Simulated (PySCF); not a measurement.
# Timings for C5H11NO2: OPBE and PBE0

C5H11NO2 (SMILES COC(C)(C)C(N)=O) has 19 atoms, and is taken here as neutral and with spin multiplicity 1. An NMR calculation at the PBE0/pcSseg-1 level (191 basis functions) finished in 24 s in PySCF, on 1 thread of an Arm Neoverse V2. Every run below took under a minute.

Neighbour distances include: C–O 1.21 to 1.43 Å, C–N 1.35 Å, C–C 1.53 to 1.54 Å, N–H 1.01 Å. NMR calculations with field gradients, run with PySCF 2.14.0 (with in-house routines). Settings: pcSseg-1 (191 functions); density fitting. Each one ran with 1 thread of an Arm Neoverse V2.

| Method | Mean C shielding (ppm) | Mean H shielding (ppm) | HOMO–LUMO gap (eV) | Wall time | Notes |
| --- | --- | --- | --- | --- | --- |
| OPBE | 116.9 | 28.84 | 5.15 | 24 s | continuum solvent, dimethylsulfoxide |
| PBE0 | 113.5 | 29.07 | 7.71 | 24 s |  |

No cost ratio is given, since the runs differ in settings.

Times are wall-clock times, each measured once on a shared host, where other jobs can slow it. The results hold for the settings shown, and need not be converged.
